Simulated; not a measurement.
# What PBE and PBE0 cost for C20H27IO

C20H27IO has 49 atoms, and is taken here with a charge of −1 and with spin multiplicity 2. A run at the PBE0-D4/def2-TZVP level (863 basis functions) needed 16 s, on one NVIDIA H100 GPU and 2 threads of an AMD EPYC 7R13 (Zen 3).

Neighbour distances include: O–I 2.14 Å, C–I 2.25 Å, C–C 1.40 to 1.55 Å, O–H 0.98 Å. Single points, computed with an electronic-structure code. Settings: def2-TZVP (863 functions); unrestricted; no search from other starts; density fitting; core potential. Each run used one NVIDIA H100 GPU and 2 threads of an AMD EPYC 7R13 (Zen 3).

| Method | Energy (hartree) | Wall time | Notes |
| --- | --- | --- | --- |
| PBE-D4 | −1150.46268 | 17 s | started from an earlier run |
| BHLYP-D4 | −1150.98930 | 17 s | started from an earlier run |
| PBE0-D4 | −1150.56646 | 16 s |  |

No ratio to PBE-D4 is drawn for BHLYP-D4 or PBE0-D4, because of different settings or a start from an earlier run. The highest filled level lies above zero in at least one run, where the extra charge is then held only by the finite basis.

The PBE0-D4 run was launched with `dft run in.yaml --threads 2 --pin off --events-out ev --progress --plain --max-ram 32768MiB --backend cuda --devices 0, --max-vram 18GiB`.

Times are wall-clock times, each measured once on a shared host, where other jobs can slow it. Other jobs may have used the GPU too. The program was a development build of December 2026, and later builds may differ in speed. Results belong to these settings; their convergence is not shown here.
